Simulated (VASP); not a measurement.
# The cost of calculations on NaBa3

The system is a crystal of composition NaBa3. A run at the r²SCAN level (4 atoms, 4×4×4 k mesh) took 9.2 min in VASP, with 1 MPI rank on an Intel Xeon Platinum 8259CL (Cascade Lake).

Cell: 4 atoms, space group Fm-3m, edges of 6.976 Å, angles of 60°, 60.01 Å³ per atom. Single point, run with VASP 6.6.1. Settings: plane waves to 520 eV with PAW (Ba_sv, Na_pv); a 4×4×4 k mesh; no spin polarisation. r²SCAN took 9.2 min with 1 MPI rank on an Intel Xeon Platinum 8259CL (Cascade Lake). Result: no gap, pressure 0.0 GPa.

The time of r²SCAN includes a first step with PBE, which took 87 s.

Starting cell: 4 atoms, space group Fm-3m, edges of 6.611 Å, angles of 60°, 51.09 Å³ per atom. Relaxation of cell and atoms, computed with VASP 6.6.1. Settings: plane waves to 550 eV with PAW (Ba_sv, Na_pv); a 4×4×4 k mesh; no spin polarisation. r²SCAN took 16 min with 1 MPI rank on an AMD EPYC 9R45 (Zen 5). Result: relaxed volume 60.61 Å³/atom, no gap.

The time of r²SCAN includes a first relaxation with PBE, which took 2.3 min.

Another cell: 4 atoms, space group Fm-3m, edges of 7.286 Å, angles of 60°, 68.38 Å³ per atom. Single point, computed with VASP 6.6.1. Settings: plane waves to 520 eV with PAW (Ba_sv, Na_pv); an 8×8×8 k mesh; no spin polarisation. PBEsol took 92 s with 1 MPI rank on an Intel Xeon 6975P-C (Granite Rapids). Result: no gap, pressure −1.3 GPa.

Each step of the r²SCAN (single point) run was launched with `mpirun -np 1 vasp_std > vasp.out`.

Each time is the wall time of a single run on a shared host, where other jobs can slow it. Results belong to these settings; their convergence is not shown here.
